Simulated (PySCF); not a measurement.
# Timings for C5H4F3NS: KT3 and PBE0

C5H4F3NS (SMILES N#CC1(CC(F)(F)F)CS1) has 14 atoms, and is taken here as neutral and with spin multiplicity 1. An NMR calculation at the PBE0/pcSseg-1 level (197 basis functions) needed 28 s in PySCF, on 1 thread of an Arm Neoverse V1.

Neighbour distances include: C–S 1.80 to 1.83 Å, C–F 1.34 Å, C–N 1.14 Å, C–C 1.43 to 1.52 Å. NMR calculations, computed with PySCF 2.14.0 (with in-house routines). Settings: density fitting.

| Method | Basis | Mean C shielding (ppm) | Mean H shielding (ppm) | HOMO–LUMO gap (eV) | Wall time | Hardware | Notes |
| --- | --- | --- | --- | --- | --- | --- | --- |
| KT3 | 6-31G* (152 functions) | 128.2 | 29.82 | 4.13 | 43 s | 1 thread, Intel Xeon at 2.6 GHz | also field gradients and a triplet excitation |
| PBE0 | pcSseg-1 (197 functions) | 113.3 | 28.89 | 6.26 | 28 s | 1 thread, Arm Neoverse V1 |  |

No cost ratio is given, since the runs differ in hardware and settings.

Each time is the wall time of a single run on a host shared with other jobs, which makes it rough. Results belong to these settings; their convergence is not shown here.
